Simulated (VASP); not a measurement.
# Timings for K4Cl5: PBE and r²SCAN

The system is a slab of composition K4Cl5. A run at the r²SCAN level (9 atoms, 6×6×1 k mesh) finished in 16 min in VASP, with 1 MPI rank on an Intel Xeon Platinum 8488C (Sapphire Rapids).

Cell: 9 atoms, edges of 4.450, 4.450 and 29.533 Å, angles of 90°, 90° and 120°. Single point with forces and stress, run with VASP 6.6.1. Settings: plane waves to 520 eV with PAW (Cl, K_sv); a 6×6×1 k mesh; no spin polarisation. r²SCAN took 16 min with 1 MPI rank on an Intel Xeon Platinum 8488C (Sapphire Rapids). Result: no gap, largest force 0.008 eV/Å.

The time of r²SCAN includes a first step with PBE, which took 2.8 min.

Another structure of this composition: 9 atoms, edges of 4.463, 4.463 and 29.577 Å, angles of 90°, 90° and 120°. Single point with forces and stress, run with VASP 6.6.1. Settings: plane waves to 520 eV with PAW (Cl, K_sv); a 7×7×1 k mesh; no spin polarisation. PBE took 6.8 min with 1 MPI rank on an AMD EPYC 7R13 (Zen 3). Result: no gap, largest force 0.227 eV/Å.

Each step of the r²SCAN run was launched with `mpirun -np 1 vasp_std > vasp.out`.

Times are wall-clock times, each measured once on a host shared with other jobs, which makes it rough. The results hold for the settings shown, and need not be converged.
